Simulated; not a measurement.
# How long does CCSD(T) take for CH6BFSi?

CH6BFSi (SMILES BC(F)[SiH3]) has 10 atoms, and is taken here as neutral and with spin multiplicity 1. A run at the CCSD(T)/def2-TZVPP level (219 basis functions) finished in 94 s, on 2 threads of an Arm Neoverse V1. Every run below took under five minutes.

Neighbour distances include: Si–C 1.94 Å, C–F 1.39 Å, B–C 1.52 Å, Si–H 1.48 to 1.49 Å. Single points, computed with an electronic-structure code. Each run used 2 threads of an Arm Neoverse V1.

| Method | Basis | Energy (hartree) | Correlation energy (hartree) | HOMO–LUMO gap (eV) | Dipole (D) | Wall time | Notes |
| --- | --- | --- | --- | --- | --- | --- | --- |
| LDA | def2-TZVPP (219 functions) | −453.44115 | – | 4.40 | – | 1.6 s |  |
| BLYP-D4 | def2-TZVPP (219 functions) | −455.89677 | – | 4.55 | – | 2.7 s |  |
| B97M-V | def2-TZVPP (219 functions) | −455.83501 | – | 5.18 | – | 13 s |  |
| r²SCAN-D4 | def2-TZVPP (219 functions) | −455.82254 | – | 5.14 | 1.50 | 6.0 s | also forces |
| CAM-B3LYP-D4 | def2-TZVPP (219 functions) | −455.88288 | – | 9.35 | – | 3.8 s |  |
| HSE06-D4 | def2-TZVPP (219 functions) | −455.61581 | – | 6.09 | – | 3.7 s |  |
| PBE0-D4 | def2-TZVPP (219 functions) | −455.63163 | – | 6.87 | – | 3.3 s |  |
| B2PLYP | def2-TZVPP (219 functions) | −455.69194 | – | – | – | 6.5 s | 8 frozen orbitals |
| MP2 | def2-QZVPP (421 functions) | −455.17395 | −0.70069 | – | – | 25 s | 8 frozen orbitals |
| RPA@PBE | def2-TZVPP (219 functions) | −455.52572 | −1.12191 | – | – | 6.5 s | 8 frozen orbitals |
| CCSD(T) | def2-TZVPP (219 functions) | −455.17601 | −0.71929 | – | – | 94 s | 8 frozen orbitals |

With matching settings and hardware, B2PLYP/def2-TZVPP took about 4.1 times as long as LDA/def2-TZVPP, RPA@PBE/def2-TZVPP about 4.1 times and CCSD(T)/def2-TZVPP about 59 times. No ratio to LDA/def2-TZVPP is drawn for r²SCAN-D4/def2-TZVPP or MP2/def2-QZVPP, since the runs differ in settings.

The CCSD(T)/def2-TZVPP run was launched with `dft run in.yaml --threads 2 --pin off --events-out ev --progress --plain --max-ram 4352MiB`.

Each time is the wall time of a single run on a shared host, where other jobs can slow it. The times of the program are those of a development build of December 2026. Unless noted, its times include a search for a lower state from other starts. Results belong to these settings; their convergence is not shown here.
